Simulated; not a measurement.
# The cost of calculations on B2H2O2Cl2F2

B2H2O2Cl2F2 (SMILES [OH2+][B-](F)(F)[O+]=[B-](Cl)Cl) has 10 atoms, and is taken here as neutral and with spin multiplicity 3, which need not be its ground state. A run at the PBE0/def2-SVPD level (202 basis functions) finished in 1.9 min, on 2 threads of an Intel Xeon at 2.5 GHz (Skylake/Cascade Lake).

Neighbour distances: B–Cl 1.75 to 1.81 Å, B–F 1.34 to 1.36 Å, B–O 1.31 to 1.67 Å, O–H 0.97 to 0.98 Å. Single point, computed with an electronic-structure code. Settings: def2-SVPD (202 functions); unrestricted. PBE0 took 1.9 min on 2 threads of an Intel Xeon at 2.5 GHz (Skylake/Cascade Lake). Result: energy −1320.24730 hartree.

Another geometry was used too. Neighbour distances: B–Cl 1.71 to 1.79 Å, B–F 1.33 to 1.35 Å, B–O 1.30 to 1.73 Å, O–H 0.97 to 0.99 Å. Single point, run with an electronic-structure code. Settings: def2-SVP (130 functions); unrestricted; no search from other starts. r²SCAN-D4 took 8.1 s on 2 threads of an Arm Neoverse V1. Result: energy −1320.68037 hartree.

The PBE0/def2-SVPD run was launched with `dft run input.yaml --threads 2 --pin off --max-ram 6090MiB --events-out events.jsonl --progress --plain --runs-dir runs`.

Each time is the wall time of a single run on a shared host, where other jobs can slow it. The times of the program are those of a development build of December 2026. Unless noted, its times include a search for a lower state from other starts. The results hold for the settings shown, and need not be converged.
